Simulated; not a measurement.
# C2H4OZn: results and run times by method

C2H4OZn has 8 atoms, and is taken here as neutral and with spin multiplicity 1. A run at the r²SCAN-D4/def2-SVP level (93 basis functions) took 1.4 s, on 2 threads of an Arm Neoverse V2. Every run below took under ten seconds.

Neighbour distances include: Zn–O 2.08 Å, Zn–C 2.09 to 2.24 Å, C–O 1.25 Å, C–C 1.41 Å. Single points, computed with an electronic-structure code. Hardware for each run: 2 threads of an Arm Neoverse V2.

| Method | Basis | Energy (hartree) | Wall time | Notes |
| --- | --- | --- | --- | --- |
| r²SCAN-D4 | def2-SVP (93 functions) | −1932.72919 | 1.4 s | no search from other starts |
| HF | STO-3G (37 functions) | −1908.11929 | 0.72 s |  |

No ratio is drawn from the two times, since the runs differ in settings.

The r²SCAN-D4/def2-SVP run was launched with `dft run input.yaml --threads 2 --pin off --max-ram 4350MiB --events-out events.jsonl --progress --plain --runs-dir runs`.

Each time is the wall time of a single run on a shared host, where other jobs can slow it. The program was a development build of December 2026, and later builds may differ in speed. Unless noted, its times include a search for a lower state from other starts. The results hold for the settings shown, and need not be converged.
